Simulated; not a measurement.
# C2H8BrNSi at 3 levels of theory: results, times and hardware

C2H8BrNSi (SMILES C[Si](C)(N)Br) has 13 atoms, and is taken here as neutral and with spin multiplicity 1. A run at the CCSD(T)/def2-SVP level (132 basis functions) finished in 9.9 s, on 2 threads of an Intel Xeon 6975P-C (Granite Rapids). Every run below took under a minute.

Neighbour distances include: Si–Br 2.27 Å, Si–N 1.72 Å, Si–C 1.86 Å, N–H 1.02 Å. Single points, computed with an electronic-structure code. Hardware for each run: 2 threads of an Intel Xeon 6975P-C (Granite Rapids).

| Method | Basis | Energy (hartree) | Correlation energy (hartree) | Wall time | Notes |
| --- | --- | --- | --- | --- | --- |
| MP2 | def2-TZVPP (295 functions) | −2997.34918 | −0.97038 | 6.9 s | 17 frozen orbitals |
| CCSD(T) | def2-SVP (132 functions) | −2996.66213 | −0.86234 | 9.9 s | 17 frozen orbitals |

No ratio is drawn from the two times, since the runs differ in settings.

Another geometry was used too. Neighbour distances include: Si–Br 2.27 Å, Si–N 1.72 Å, Si–C 1.89 Å, N–H 1.01 Å. Single point, run with an electronic-structure code. Settings: def2-SVP (132 functions); no search from other starts. r²SCAN-D4 took 1.3 s on 2 threads of an Intel Xeon 6975P-C (Granite Rapids). Result: energy −2998.92083 hartree, HOMO–LUMO gap 7.30 eV.

The CCSD(T)/def2-SVP run was launched with `dft run input.yaml --threads 2 --pin off --max-ram 5220MiB --events-out events.jsonl --progress --plain --runs-dir runs`.

Each time is the wall time of a single run on a shared host, where other jobs can slow it. The times of the program are those of a development build of December 2026. Unless noted, its times include a search for a lower state from other starts. The results hold for the settings shown, and need not be converged.
